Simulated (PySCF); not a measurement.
How long does PBE0 take for C3H4BrF3Si?

C3H4BrF3Si (SMILES FC(F)(F)C1C[SiH]1Br) has 12 atoms, and is taken here as neutral and with spin multiplicity 1. A TDDFT calculation at the PBE0/def2-SVPD level (226 basis functions) finished in 40 s in PySCF, on 1 thread of an Arm Neoverse V1.

Neighbour distances include: Si–Br 2.20 Å, Si–C 1.87 to 1.89 Å, C–F 1.35 Å, C–C 1.48 to 1.55 Å. TDDFT calculations with polarisability, run with PySCF 2.14.0 (with in-house routines). Settings: density fitting. Each run used 1 thread of an Arm Neoverse V1.

Method  Basis                      Lowest singlet excitation (eV)  HOMO–LUMO gap (eV)  Wall time  Notes
LDA     def2-SVPD (226 functions)  5.15                            4.93                32 s       3 singlets and 2 triplets
B3LYP   6-31G* (142 functions)     5.64                            6.70                23 s       1 singlet and 5 triplets; continuum solvent, acetonitrile
PBE0    def2-SVPD (226 functions)  5.72                            7.06                40 s       6 singlets and 2 triplets

No ratio to LDA/def2-SVPD is drawn for B3LYP/6-31G* or PBE0/def2-SVPD, since the runs differ in settings.

Each time is the wall time of a single run on a shared host, where other jobs can slow it. The results hold for the settings shown, and need not be converged.
